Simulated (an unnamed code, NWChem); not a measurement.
# The cost of calculations on AlHSeClF

AlHSeClF (SMILES [F][Al]([Cl])[SeH]) has 5 atoms, and is taken here as neutral and with spin multiplicity 1. A run at the B3LYP/def2-SVP level (87 basis functions) finished in 18 s in NWChem, on 1 thread of an Intel Xeon 6975P-C (Granite Rapids).

Neighbour distances: Al–Se 2.29 Å, Al–Cl 2.07 Å, Al–F 1.64 Å, Se–H 1.47 Å. Single points with forces, run with NWChem 7.3.0. Each one ran with 1 thread of an Intel Xeon 6975P-C (Granite Rapids).
- BP86 (def2-SVPD, 123 functions): 41 s; energy −3204.57644 hartree, HOMO–LUMO gap 4.68 eV, dipole 1.20 D
- HF (def2-SVP, 87 functions): 15 s; energy −3200.88488 hartree, HOMO–LUMO gap 12.41 eV, dipole 1.02 D
- B3LYP (def2-SVP, 87 functions): 18 s; energy −3204.29054 hartree, HOMO–LUMO gap 6.28 eV, dipole 1.06 D
- PBE0 (def2-SVP, 87 functions): 18 s; energy −3203.58028 hartree, HOMO–LUMO gap 6.82 eV, dipole 1.10 D

No ratio to BP86/def2-SVPD is drawn for B3LYP/def2-SVP or PBE0/def2-SVP, since the runs differ in settings.

Neighbour distances at the start: Al–Se 2.40 Å, Al–Cl 2.18 Å, Al–F 1.79 Å, Se–H 1.58 Å. Geometry optimisation, computed with the unnamed code. Settings: def2-SVP (87 functions), r²SCAN-D4. Result: energy −3204.12838 hartree, dipole 1.15 D.

The B3LYP/def2-SVP run was launched with `python run.py`.

Times are wall-clock times, each measured once on a shared host, where other jobs can slow it. The unnamed code was a development build of December 2026. Results belong to these settings; their convergence is not shown here.
